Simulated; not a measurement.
How long does r²SCAN take for CH4FGeS?

CH4FGeS (SMILES C.[F][Ge][S]) has 8 atoms, and is taken here as neutral and with spin multiplicity 2. A run at the r²SCAN-D4/def2-SVP level (98 basis functions) needed 2.8 s, on 2 threads of an Intel Xeon 6975P-C (Granite Rapids). Every run below took under ten seconds.

Neighbour distances: Ge–S 2.24 Å, Ge–F 1.84 Å, C–H 1.08 to 1.09 Å. No bond of normal length joins CH4 and GeSF, which come within 3.03 Å. Single points, run with an electronic-structure code. Settings: unrestricted. Each run used 2 threads of an Intel Xeon 6975P-C (Granite Rapids).

Method     Basis                    Energy (hartree)  Wall time  Notes
r²SCAN-D4  def2-SVP (98 functions)  −2614.97078       2.8 s      no search from other starts
HF         STO-3G (41 functions)    −2582.66373       1.6 s

No ratio is drawn from the two times, since the runs differ in settings.

The r²SCAN-D4/def2-SVP run was launched with:
    dft run input.yaml --threads 2 --pin off --max-ram 4350MiB --events-out events.jsonl --progress --plain --runs-dir runs

Each time is the wall time of a single run on a host shared with other jobs, which makes it rough. The program was a development build of December 2026, and later builds may differ in speed. Unless noted, its times include a search for a lower state from other starts. Results belong to these settings; their convergence is not shown here.
